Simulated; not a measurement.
# How long does CCSD(T) take for C2H6BeFSi?

C2H6BeFSi (SMILES C[Si](C)[Be][F]) has 11 atoms, and is taken here as neutral and with spin multiplicity 2. A run at the CCSD(T)/def2-SVP level (99 basis functions) finished in 29 s, on 2 threads of an Arm Neoverse V1.

Neighbour distances: Si–C 1.89 Å, Be–Si 2.12 Å, Be–F 1.40 Å, C–H 1.10 Å. Single points, run with an electronic-structure code. Settings: unrestricted. Each run used 2 threads of an Arm Neoverse V1.

| Method | Basis | Energy (hartree) | Correlation energy (hartree) | Dipole (D) | Wall time | Notes |
| --- | --- | --- | --- | --- | --- | --- |
| PBE0 | def2-TZVPD (233 functions) | −483.70520 | – | 2.41 | 14 s | also forces |
| MP2 | def2-TZVPP (238 functions) | −483.16599 | −0.77626 | – | 7.5 s | 8 frozen orbitals |
| CCSD(T) | def2-SVP (99 functions) | −482.70413 | −0.65150 | – | 29 s | 8 frozen orbitals |

No ratio to PBE0/def2-TZVPD is drawn for MP2/def2-TZVPP or CCSD(T)/def2-SVP, since the runs differ in settings.

Another geometry was used too. Neighbour distances: Si–C 1.91 Å, Be–Si 2.09 Å, Be–F 1.39 Å, C–H 1.09 Å. Single point, computed with an electronic-structure code. Settings: def2-SVP (99 functions); unrestricted; no search from other starts. r²SCAN-D4 took 3.3 s on 2 threads of an Arm Neoverse V1. Result: energy −483.58333 hartree.

The CCSD(T)/def2-SVP run was launched with `dft run input.yaml --threads 2 --pin off --max-ram 4350MiB --events-out events.jsonl --progress --plain --runs-dir runs`.

Each time is the wall time of a single run on a host shared with other jobs, which makes it rough. The program was a development build of December 2026, and later builds may differ in speed. Unless noted, its times include a search for a lower state from other starts. Results belong to these settings; their convergence is not shown here.
